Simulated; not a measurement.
Timings for Mo2C: PBE and r²SCAN

The system is a crystal of composition Mo2C. A relaxation of cell and atoms at the r²SCAN level (6 atoms, 4×4×4 k mesh) took 92 s, on 1 thread of a virtual AMD Turin (Zen 5).

Starting cell: 6 atoms, space group Fd-3m, edges of 4.977 Å, angles of 60°, 14.53 Å³ per atom. Relaxations of cell and atoms, computed with an electronic-structure code. Settings: a 4×4×4 k mesh; no spin polarisation.

Method  Basis        Relaxed volume (Å³/atom)  Gap (eV)  Wall time  Hardware
PBE     PAW, 420 eV  29.72                     none      31 s       1 thread, Arm Neoverse V1
r²SCAN  PAW, 500 eV  29.26                     none      92 s       1 thread, virtual AMD Turin (Zen 5)

No cost ratio is given, since the runs differ in hardware and settings.

The r²SCAN run was launched with:
    dft run input.yaml --threads 1 --pin off --max-ram 3072MiB --backend cpu --events-out ev --progress --plain --runs-dir out

Each time is the wall time of a single run on a shared host, where other jobs can slow it. The program was a development build of December 2026, and later builds may differ in speed. The results hold for the settings shown, and need not be converged.
